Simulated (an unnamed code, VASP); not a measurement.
The cost of calculations on FeI2

The system is a slab of composition FeI2. A run at the HSE06 level (3 atoms, 6×6×1 k mesh) took 2.0 min in the unnamed code, on one NVIDIA H100 GPU and 2 threads of an AMD EPYC 7R13 (Zen 3).

Cell: 3 atoms, edges of 3.719, 3.719 and 30.793 Å, angles of 90°, 90° and 120°. Single points with forces, stress and bands on a path, run with the unnamed code. Settings: no spin polarisation.

Method  Basis        k mesh   Gap (eV)  Largest force (eV/Å)  Wall time  Hardware                                            Notes
PBE     PAW, 420 eV  12×12×1  none      0.008                 15 s       2 threads, AMD EPYC 7R13 (Zen 3)                    also fields on a grid
r²SCAN  PAW, 500 eV  12×12×1  none      0.000                 23 s       2 threads, AMD EPYC 7R13 (Zen 3)
HSE06   PAW, 420 eV  6×6×1    1.01      0.136                 2.0 min    1 × NVIDIA H100 + 2 threads, AMD EPYC 7R13 (Zen 3)  also fields on a grid
PBE0    PAW, 420 eV  6×6×1    1.74      0.138                 88 s       1 × NVIDIA H100 + 2 threads, AMD EPYC 7R13 (Zen 3)

No ratio to PBE is drawn for r²SCAN, HSE06 or PBE0, since the runs differ in hardware or settings.

Another structure of this composition, at the start: 3 atoms, edges of 3.714, 3.714 and 30.793 Å, angles of 90°, 90° and 120°. Relaxations of the atoms and part of the cell, run with the unnamed code. Settings: a 12×12×1 k mesh; no spin polarisation. Hardware for each run: one NVIDIA H100 GPU and 2 threads of an AMD EPYC 7R13 (Zen 3).

Method  Basis        Gap (eV)  Wall time
PBEsol  PAW, 420 eV  none      27 s
r²SCAN  PAW, 500 eV  none      35 s

No ratio is drawn from the two times, since the runs differ in settings.

Cell: 3 atoms, edges of 3.719, 3.719 and 30.793 Å, angles of 90°, 90° and 120°. Single points with forces and stress, run with VASP 6.6.1. Settings: no spin polarisation. Each one ran with 1 MPI rank on an Intel Xeon.

Method  Basis                k mesh   Gap (eV)  Largest force (eV/Å)  Notes
PBE     PAW (Fe, I), 520 eV  12×12×1  none      0.007                 also fields on a grid
r²SCAN  PAW (Fe, I), 580 eV  12×12×1  none      0.003
HSE06   PAW (Fe, I), 520 eV  6×6×1    0.98      0.133                 also fields on a grid

r²SCAN and HSE06 include a first step with PBE.

The starting cell is the same as just above. Relaxation of the atoms and part of the cell, run with the unnamed code. Settings: plane waves to 420 eV with PAW; a 6×6×1 k mesh; no spin polarisation. HSE06 took 2.9 min on one NVIDIA H100 GPU and 2 threads of an AMD EPYC 7R13 (Zen 3). Result: gap 1.05 eV.

Each step of the HSE06 (VASP) run was launched with:
    mpirun -np 1 vasp_std > vasp.out

Times are wall-clock times, each measured once on a host shared with other jobs, which makes it rough. Other jobs may have used the GPU too. The times of the unnamed code are those of a development build of December 2026. Gaps lie between the cell's highest filled and lowest empty level on the k mesh. The results hold for the settings shown, and need not be converged.
